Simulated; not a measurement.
# How long does CCSD(T) take for BSi2H5Se?

BSi2H5Se (SMILES B1[SiH2][SiH2][Se]1) has 9 atoms, and is taken here as neutral and with spin multiplicity 1. A run at the CCSD(T)/def2-TZVPP level (233 basis functions) needed 1.7 min, on 4 threads of an Arm Neoverse V2.

Neighbour distances include: Si–Se 2.33 Å, B–Se 1.92 Å, Si–Si 2.34 Å, B–Si 2.02 Å. Single points, run with an electronic-structure code. Each run used 4 threads of an Arm Neoverse V2.

| Method | Basis | Energy (hartree) | Correlation energy (hartree) | HOMO–LUMO gap (eV) | Dipole (D) | Wall time | Notes |
| --- | --- | --- | --- | --- | --- | --- | --- |
| LDA | def2-TZVPP (233 functions) | −3002.38437 | – | 3.55 | – | 1.3 s |  |
| revPBE-D4 | def2-TZVPP (233 functions) | −3008.14072 | – | 3.68 | – | 2.1 s |  |
| B97M-V | def2-TZVPP (233 functions) | −3007.86886 | – | 4.14 | – | 11 s |  |
| r²SCAN-D4 | def2-TZVPP (233 functions) | −3008.36054 | – | 4.07 | 0.82 | 5.5 s | also forces |
| HSE06-D4 | def2-TZVPP (233 functions) | −3007.87266 | – | 4.83 | – | 3.7 s |  |
| LC-ωPBE | def2-TZVPP (233 functions) | −3007.90180 | – | 10.26 | – | 2.7 s |  |
| PBE0-D4 | def2-TZVPP (233 functions) | −3007.88544 | – | 5.59 | – | 3.3 s |  |
| B2PLYP | def2-TZVPP (233 functions) | −3007.78736 | – | – | – | 5.5 s | 20 frozen orbitals |
| MP2 | def2-QZVPP (436 functions) | −3006.35555 | −0.93818 | – | – | 19 s | 20 frozen orbitals |
| RPA@PBE | def2-TZVPP (233 functions) | −3006.35441 | −1.06559 | – | – | 4.6 s | 20 frozen orbitals |
| CCSD(T) | def2-TZVPP (233 functions) | −3006.03886 | −0.68690 | – | – | 1.7 min | 20 frozen orbitals |

At the same numerical settings on the same kind of machine, B2PLYP/def2-TZVPP took about 4.2 times as long as LDA/def2-TZVPP, RPA@PBE/def2-TZVPP about 3.5 times and CCSD(T)/def2-TZVPP about 80 times. No ratio to LDA/def2-TZVPP is drawn for r²SCAN-D4/def2-TZVPP or MP2/def2-QZVPP, since the runs differ in settings.

The CCSD(T)/def2-TZVPP run was launched with `dft run in.yaml --threads 4 --pin off --events-out ev --progress --plain --max-ram 10444MiB`.

Each time is the wall time of a single run on a host shared with other jobs, which makes it rough. The times of the program are those of a development build of December 2026. Unless noted, its times include a search for a lower state from other starts. Results belong to these settings; their convergence is not shown here.
